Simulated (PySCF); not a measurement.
# The cost of calculations on C5H2F5N

C5H2F5N (SMILES C=C(C#N)C(F)(F)C(F)(F)F) has 13 atoms, and is taken here as neutral and with spin multiplicity 1. An NMR calculation at the PBE0/pcSseg-1 level (197 basis functions) needed 52 s in PySCF, on 1 thread of an Arm Neoverse N1.

Neighbour distances: C–F 1.33 to 1.35 Å, C–N 1.14 Å, C–C 1.33 to 1.56 Å, C–H 1.08 Å. NMR calculations, computed with PySCF 2.14.0 (with in-house routines). Settings: density fitting. Each one ran with 1 thread of an Arm Neoverse N1.
- BHandHLYP (pcSseg-1, 197 functions; also field gradients): 48 s; mean C shielding 60.0 ppm, mean H shielding 24.83 ppm, HOMO–LUMO gap 8.80 eV
- PBE0 (pcSseg-1, 197 functions; continuum solvent, acetonitrile): 52 s; mean C shielding 57.4 ppm, mean H shielding 23.95 ppm, HOMO–LUMO gap 6.82 eV
- X3LYP (def2-SVPD, 251 functions; also field gradients): 75 s; mean C shielding 71.8 ppm, mean H shielding 25.09 ppm, HOMO–LUMO gap 6.36 eV

No ratio to BHandHLYP/pcSseg-1 is drawn for PBE0/pcSseg-1 or X3LYP/def2-SVPD, since the runs differ in settings.

Times are wall-clock times, each measured once on a shared host, where other jobs can slow it. Results belong to these settings; their convergence is not shown here.
